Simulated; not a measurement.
# What r²SCAN and HSE06 cost for Zn16HO15

The system is a supercell of composition Zn16HO15 with a charge of +1 per cell. A run at the HSE06 level (32 atoms, 1×1×1 shifted k mesh) needed 16 s, on one NVIDIA H100 GPU and 4 threads of an AMD EPYC 7R13 (Zen 3).

Cell: 32 atoms, edges of 6.460, 6.460 and 10.429 Å, angles of 90°, 90° and 120°, 11.78 Å³ per atom. Single points with forces, populations and analysis of states, run with an electronic-structure code. Settings: a 1×1×1 shifted k mesh; no spin polarisation; symmetry off.

| Method | Basis | Gap (eV) | Largest force (eV/Å) | Wall time | Hardware |
| --- | --- | --- | --- | --- | --- |
| r²SCAN | PAW, 500 eV | 3.57 | 0.054 | 17 s | 4 threads, AMD EPYC 7R13 (Zen 3) |
| HSE06 | PAW, 420 eV | 4.97 | 0.153 | 16 s | 1 × NVIDIA H100 + 4 threads, AMD EPYC 7R13 (Zen 3) |

No cost ratio is given, since the runs differ in hardware and settings. At one k point in this cell, the results of HSE06 may be off.

The HSE06 run was launched with `dft run in.yaml --threads 4 --pin off --max-ram 61750MiB --runs-dir r --events-out ev --progress --plain --backend cuda --devices 0, --max-vram 37GiB`.

Times are wall-clock times, each measured once on a host shared with other jobs, which makes it rough. Other jobs may have used the GPU too. The program was a development build of December 2026, and later builds may differ in speed. Gaps lie between the cell's highest filled and lowest empty level on the k mesh. The 1×1×1 mesh is coarse, and a denser one would cost more. The results hold for the settings shown, and need not be converged.
